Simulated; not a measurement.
# What PBE and PBE0 cost for Li2Cl2

Li2Cl2 has 4 atoms, and is taken here as neutral and with spin multiplicity 1. A run at the PBE0-D4/def2-TZVP level (102 basis functions) finished in 1.1 s, on 4 threads of an Arm Neoverse N1. Every run below took under ten seconds.

Neighbour distances: Li–Cl 2.32 Å. Single points, computed with an electronic-structure code. Settings: def2-TZVP (102 functions). Hardware for each run: 4 threads of an Arm Neoverse N1.

| Method | Energy (hartree) | HOMO–LUMO gap (eV) | Wall time | Notes |
| --- | --- | --- | --- | --- |
| PBE-D4 | −935.20507 | 2.57 | 0.96 s | no search from other starts; started from an earlier run |
| r²SCAN-D4 | −935.56120 | 3.53 | 2.2 s | no search from other starts; started from an earlier run |
| PBE0-D4 | −935.28991 | 4.38 | 1.1 s |  |

No ratio to PBE-D4 is drawn for r²SCAN-D4 or PBE0-D4, because of different settings or a start from an earlier run.

The PBE0-D4 run was launched with `dft run in.yaml --threads 4 --pin off --events-out ev --progress --plain --max-ram 3916MiB`.

Times are wall-clock times, each measured once on a shared host, where other jobs can slow it. The program was a development build of December 2026, and later builds may differ in speed. Unless noted, its times include a search for a lower state from other starts. The results hold for the settings shown, and need not be converged.
